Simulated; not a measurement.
InGeSiHCl at 4 levels of theory: results, times and hardware

InGeSiHCl (SMILES [SiH]1[Ge][Cl]->[In]1) has 5 atoms, and is taken here as neutral and with spin multiplicity 2. A run at the CCSD(T)/def2-SVP level (99 basis functions) took 23 s, on 2 threads of an Intel Xeon 6975P-C (Granite Rapids). Every run below took under a minute.

Neighbour distances include: In–Cl 2.75 Å, In–Si 2.73 Å, Ge–Cl 2.35 Å, Ge–Si 2.32 Å. Single points, computed with an electronic-structure code. Settings: unrestricted; core potential. Each run used 2 threads of an Intel Xeon 6975P-C (Granite Rapids).

Method   Basis                       Energy (hartree)  Correlation energy (hartree)  Dipole (D)  Wall time  Notes
PBE0     def2-TZVPD (208 functions)  −3016.95643       –                             2.06        20 s       also forces
MP2      def2-TZVPP (196 functions)  −3014.42514       −0.78975                      –           32 s       23 frozen orbitals
CCSD(T)  def2-SVP (99 functions)     −3013.66353       −0.55490                      –           23 s       23 frozen orbitals

No ratio to PBE0/def2-TZVPD is drawn for MP2/def2-TZVPP or CCSD(T)/def2-SVP, since the runs differ in settings. ⟨S²⟩ of the unrestricted determinant reaches 1.24, against 0.75 for a pure spin state.

Another geometry was used too. Neighbour distances include: In–Cl 2.69 Å, In–Si 2.89 Å, Ge–Cl 2.43 Å, Ge–Si 2.36 Å. Single point, run with an electronic-structure code. Settings: def2-SVP (99 functions); unrestricted; no search from other starts; core potential. r²SCAN-D4 took 3.6 s on 2 threads of an Intel Xeon 6975P-C (Granite Rapids). Result: energy −3016.96755 hartree.

The CCSD(T)/def2-SVP run was launched with:
    dft run input.yaml --threads 2 --pin off --max-ram 4350MiB --events-out events.jsonl --progress --plain --runs-dir runs

Each time is the wall time of a single run on a shared host, where other jobs can slow it. The times of the program are those of a development build of December 2026. Unless noted, its times include a search for a lower state from other starts. The results hold for the settings shown, and need not be converged.
